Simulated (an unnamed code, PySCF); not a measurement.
# What CCSD(T) cost for TaNH3O2Cl

TaNH3O2Cl (SMILES [NH]=[Ta]([OH])([OH])[Cl]) has 8 atoms, and is taken here as neutral and with spin multiplicity 1. A run at the CCSD(T)/def2-SVP level (107 basis functions) needed 17 s in the unnamed code, on 2 threads of an AMD EPYC (Zen 3).

Neighbour distances include: Ta–Cl 2.34 Å, Ta–O 1.91 Å, Ta–N 1.77 Å, O–H 0.96 Å. Single points, computed with the unnamed code. Settings: core potential. Hardware for each run: 2 threads of an AMD EPYC (Zen 3).

| Method | Basis | Energy (hartree) | Correlation energy (hartree) | HOMO–LUMO gap (eV) | Dipole (D) | Wall time | Notes |
| --- | --- | --- | --- | --- | --- | --- | --- |
| PBE0 | def2-TZVPD (233 functions) | −724.17471 | – | 7.10 | 2.94 | 17 s | also forces |
| MP2 | def2-TZVPP (233 functions) | −723.44132 | −1.29639 | – | – | 15 s | 8 frozen orbitals |
| CCSD(T) | def2-SVP (107 functions) | −722.71496 | −1.01331 | – | – | 17 s | 8 frozen orbitals |

No ratio to PBE0/def2-TZVPD is drawn for MP2/def2-TZVPP or CCSD(T)/def2-SVP, since the runs differ in settings.

Another geometry was used too. Neighbour distances include: Ta–Cl 2.32 Å, Ta–O 1.90 Å, Ta–N 1.76 Å, O–H 0.96 Å. Single points with forces, run with PySCF 2.14.0. Settings: core potential. Each one ran with 1 thread of an Intel Xeon at 2.7 GHz.

| Method | Basis | Energy (hartree) | Correlation energy (hartree) | HOMO–LUMO gap (eV) | Dipole (D) | Notes |
| --- | --- | --- | --- | --- | --- | --- |
| BLYP | def2-TZVP (188 functions) | −724.51412 | – | 5.04 | 2.98 |  |
| HF | def2-SVPD (152 functions) | −721.72751 | – | 12.67 | 2.99 |  |
| B3LYP | def2-TZVP (188 functions) | −724.59720 | – | 6.78 | 3.01 |  |
| MP2 | def2-SVPD (152 functions) | −722.77215 | −1.04465 | – | – | 8 frozen orbitals |

With matching settings and hardware, B3LYP/def2-TZVP took about as long as BLYP/def2-TZVP. No ratio to BLYP/def2-TZVP is drawn for MP2/def2-SVPD, since the runs differ in settings.

The CCSD(T)/def2-SVP run was launched with `dft run input.yaml --threads 2 --pin off --max-ram 4350MiB --events-out events.jsonl --progress --plain --runs-dir runs`.

Each time is the wall time of a single run on a shared host, where other jobs can slow it. The times of the unnamed code are those of a development build of December 2026. Unless noted, its times include a search for a lower state from other starts. The results hold for the settings shown, and need not be converged.
